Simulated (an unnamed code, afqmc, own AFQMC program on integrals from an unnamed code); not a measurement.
What PBE cost for NiGe

NiGe has 2 atoms, and is taken here with a charge of +1 and with spin multiplicity 6, which need not be its ground state.

Neighbour distances: Ni–Ge 2.36 Å. Single points, run with the unnamed code.

Method    Basis                       Energy (hartree)  Correlation energy (hartree)  Wall time  Hardware                                           Notes
LDA       def2-SVP (63 functions)     −3578.55264       –                             11 s       1 thread, Arm Neoverse V1                          unrestricted
PBE       def2-SVP (63 functions)     −3583.85529       –                             18 s       1 thread, Arm Neoverse V1                          unrestricted
r²SCAN    def2-SVP (63 functions)     −3584.41429       –                             21 s       1 thread, Arm Neoverse V1                          unrestricted
HF        def2-SVP (63 functions)     −3581.44918       –                             8.0 s      1 thread, Arm Neoverse V1                          unrestricted
B3LYP     def2-SVP (63 functions)     −3584.51022       –                             13 s       1 thread, Arm Neoverse V1                          unrestricted
PBE0      def2-SVP (63 functions)     −3583.93503       –                             6.0 s      1 thread, Arm Neoverse V1                          unrestricted
ωB97M-V   def2-SVP (63 functions)     −3584.23092       –                             26 s       1 thread, Arm Neoverse V1                          unrestricted
B2PLYP    def2-SVP (63 functions)     −3583.69513       –                             23 s       1 thread, Arm Neoverse V1                          23 frozen orbitals; unrestricted
MP2       cc-pVDZ (70 functions)      −3582.20072       −0.29806                      39 s       1 thread, Arm Neoverse V1                          23 frozen orbitals; restricted open-shell; also forces
RPA@PBE   def2-SVP (63 functions)     −3581.78100       −0.38732                      19 s       1 thread, Arm Neoverse V1                          23 frozen orbitals; unrestricted
CCSD(T)   def2-SVP (63 functions)     −3581.68384       −0.23466                      66 s       1 thread, Arm Neoverse V1                          23 frozen orbitals; unrestricted
CCSD(T)   def2-QZVPP (189 functions)  −3582.37446       −0.38325                      77 s       1 × NVIDIA H100 + 1 thread, AMD EPYC 7R13 (Zen 3)  23 frozen orbitals; unrestricted
CCSDT(Q)  def2-SVP (63 functions)     −3581.68449       −0.23530                      2.0 min    1 thread, Arm Neoverse V1                          23 frozen orbitals; unrestricted

No ratio to PBE/def2-SVP is drawn for the higher levels, because of different hardware or settings or searches for a lower state. CCSDT(Q)/def2-SVP lies 0.65 millihartree below CCSD(T)/def2-SVP.

The geometry is the same as above. Single point, run with afqmc (an in-house AFQMC program). Settings: def2-TZVP (93 functions); unrestricted; 13 correlated electrons; integrals made beforehand; AFQMC/HF (phaseless, with the HF trial state; statistical error 1.09 millihartree). Result: energy −3582.21742 hartree.

The AFQMC/HF/def2-TZVP run was launched with:
    afqmc ham --method phaseless --trial hf --walkers 2900 --populations 20 --least-time 40 --time-step 0.005 --steps-per-block 20 --equilibration-blocks 160 --max-blocks 4000 --target-error 0.0010500000000000002 --factor-cut 1e-05 --start spin_pure --seed 7093 --taylor-order 6

Each time is the wall time of a single run on a shared host, where other jobs can slow it. Other jobs may have used the GPU too. The times of the unnamed code are those of a development build of December 2026. Unless noted, its times include a search for a lower state from other starts. The results hold for the settings shown, and need not be converged.
